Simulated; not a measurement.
How long does CCSDT(Q) take for Si2HO?

Si2HO has 4 atoms, and is taken here with a charge of +1 and with spin multiplicity 3, which need not be its ground state. A run at the CCSDT(Q)/cc-pVDZ level (55 basis functions) finished in 80 s, on 1 thread of an Arm Neoverse V1.

Neighbour distances: Si–O 1.62 to 1.67 Å, Si–H 1.54 Å. Single points, run with an electronic-structure code. Each one ran with 1 thread of an Arm Neoverse V1.

Method    Basis                   Energy (hartree)  Correlation energy (hartree)  Wall time  Notes
PBE       cc-pVDZ (55 functions)  −654.09404        –                             4.4 s      unrestricted
B97M-V    cc-pVDZ (55 functions)  −654.29094        –                             19 s       unrestricted
r²SCAN    cc-pVDZ (55 functions)  −654.37339        –                             11 s       unrestricted
HF        cc-pVDZ (55 functions)  −653.01141        –                             2.4 s      unrestricted
B3LYP     cc-pVDZ (55 functions)  −654.50132        –                             2.6 s      unrestricted
PBE0      cc-pVDZ (55 functions)  −654.13617        –                             2.6 s      unrestricted
ωB97M-V   cc-pVDZ (55 functions)  −654.40691        –                             14 s       unrestricted
B2PLYP    cc-pVDZ (55 functions)  −654.15411        –                             3.4 s      11 frozen orbitals; unrestricted
MP2       cc-pVDZ (55 functions)  −653.31499        −0.30567                      0.36 s     11 frozen orbitals; restricted open-shell; no search from other starts
RPA@PBE   cc-pVDZ (55 functions)  −653.50509        −0.53664                      6.5 s      11 frozen orbitals; unrestricted
CCSD(T)   cc-pVDZ (55 functions)  −653.35482        −0.34341                      11 s       11 frozen orbitals; unrestricted
CCSDT     6-31G (37 functions)    −653.12796        −0.21869                      9.5 s      11 frozen orbitals; unrestricted
CCSDT(Q)  cc-pVDZ (55 functions)  −653.35769        −0.34628                      80 s       11 frozen orbitals; unrestricted

No ratio to PBE/cc-pVDZ is drawn for the higher levels, because of different settings or searches for a lower state. CCSDT(Q)/cc-pVDZ lies 2.87 millihartree below CCSD(T)/cc-pVDZ. The T1 diagnostic reaches 0.046, so coupled cluster is less dependable here than usual.

The CCSDT(Q)/cc-pVDZ run was launched with:
    dft run in.yaml --threads 1 --pin off --events-out ev --progress --plain --max-ram 2393MiB

Each time is the wall time of a single run on a shared host, where other jobs can slow it. The program was a development build of December 2026, and later builds may differ in speed. Unless noted, its times include a search for a lower state from other starts. The results hold for the settings shown, and need not be converged.
